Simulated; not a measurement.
# The cost of calculations on Cs2PdF6

The system is a crystal of composition Cs2PdF6. A run at the PBE0 level (9 atoms, 4×4×4 k mesh) finished in 72 s, on 4 threads of an Intel Xeon Platinum 8488C (Sapphire Rapids).

Starting cell: 9 atoms, space group Fm-3m, edges of 6.364 Å, angles of 60°, 20.25 Å³ per atom. Relaxations of cell and atoms, run with an electronic-structure code. Settings: no spin polarisation.
- PBE (plane waves to 420 eV with PAW; 4×4×4 mesh): 33 s on 1 thread of an Arm Neoverse V1; relaxed volume 21.74 Å³/atom, gap 2.28 eV
- r²SCAN (plane waves to 500 eV with PAW (an earlier set); 6×6×6 mesh): 18 s on 4 threads of an Intel Xeon Platinum 8488C (Sapphire Rapids); relaxed volume 20.33 Å³/atom, gap 2.81 eV

No cost ratio is given, since the runs differ in hardware and settings.

Another cell: 9 atoms, space group Fm-3m, edges of 6.372 Å, angles of 60°, 20.33 Å³ per atom. Single point with forces, stress, DOS, Bader charges, populations and fields on a grid, run with an electronic-structure code. Settings: plane waves to 420 eV with PAW (an earlier set); a 4×4×4 k mesh; no spin polarisation. PBE0 took 72 s on 4 threads of an Intel Xeon Platinum 8488C (Sapphire Rapids). Result: gap 5.34 eV, pressure −0.4 GPa, largest force 0.385 eV/Å.

The PBE0 run was launched with `dft run input.yaml --threads 4 --pin off --max-ram 10240MiB --backend cpu --events-out ev --progress --plain --runs-dir out`.

Times are wall-clock times, each measured once on a host shared with other jobs, which makes it rough. The times of the program are those of a development build of December 2026. Gaps are read on the k mesh, which can miss the band edges. The results hold for the settings shown, and need not be converged.
